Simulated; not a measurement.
# How long does HSE06 take for Ta7HO20?

The system is a supercell of composition Ta7HO20 with a charge of −4 per cell. A run at the HSE06 level (28 atoms, 1×1×1 shifted k mesh) finished in 36 s, on 8 threads of an Arm Neoverse V1, building on an earlier run. Every run below took under a minute.

Cell: 28 atoms, edges of 12.505, 6.727 and 13.272 Å, angles of 68.6°, 30.1° and 81.3°, 17.42 Å³ per atom. Single points with forces, run with an electronic-structure code. Settings: a 1×1×1 shifted k mesh; no spin polarisation. Each one ran with 8 threads of an Arm Neoverse V1.

| Method | Basis | Gap (eV) | Largest force (eV/Å) | Wall time | Notes |
| --- | --- | --- | --- | --- | --- |
| PBEsol | PAW (an earlier set), 550 eV | 2.62 | 0.033 | 4.7 s |  |
| r²SCAN | PAW (an earlier set), 500 eV | 3.01 | 0.642 | 7.2 s |  |
| HSE06 | PAW (an earlier set), 420 eV | 4.02 | 0.775 | 36 s | started from an earlier run; also populations and analysis of states |

No ratio to PBEsol is drawn for r²SCAN or HSE06, since the runs differ in settings.

The HSE06 run was launched with `dft run input.yaml --threads 8 --pin off --max-ram 19783MiB --backend cpu --events-out ev --progress --plain --runs-dir out`.

Times are wall-clock times, each measured once on a shared host, where other jobs can slow it. The program was a development build of December 2026, and later builds may differ in speed. Gaps lie between the cell's highest filled and lowest empty level on the k mesh. The 1×1×1 mesh is coarse, and a denser one would cost more. The results hold for the settings shown, and need not be converged.
